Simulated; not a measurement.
# C4Co: results and run times by method

C4Co has 5 atoms, and is taken here with a charge of −1 and with spin multiplicity 1. A run at the PBE0-D4/def2-TZVPD level (196 basis functions) finished in 12 s, on 4 threads of an Arm Neoverse N1. Every run below took under a minute.

Neighbour distances: Co–C 1.91 to 2.00 Å, C–C 1.29 to 1.38 Å. Single points, computed with an electronic-structure code. Settings: def2-TZVPD (196 functions); no search from other starts. Each one ran with 4 threads of an Arm Neoverse N1.

| Method | Energy (hartree) | HOMO–LUMO gap (eV) | Wall time | Notes |
| --- | --- | --- | --- | --- |
| PBE-D4 | −1534.65549 | – | 3.2 s | started from an earlier run |
| r²SCAN-D4 | −1534.94527 | 0.09 | 8.0 s | started from an earlier run |
| PBE0-D4 | −1534.60398 | 2.55 | 12 s |  |

No ratio to PBE-D4 is drawn for r²SCAN-D4 or PBE0-D4, because of different settings or a start from an earlier run. The highest filled level lies above zero in at least one run, where the extra charge is then held only by the finite basis.

The PBE0-D4 run was launched with `dft run in.yaml --threads 4 --pin off --events-out ev --progress --plain --max-ram 8704MiB`.

Each time is the wall time of a single run on a host shared with other jobs, which makes it rough. The times of the program are those of a development build of December 2026. The results hold for the settings shown, and need not be converged.
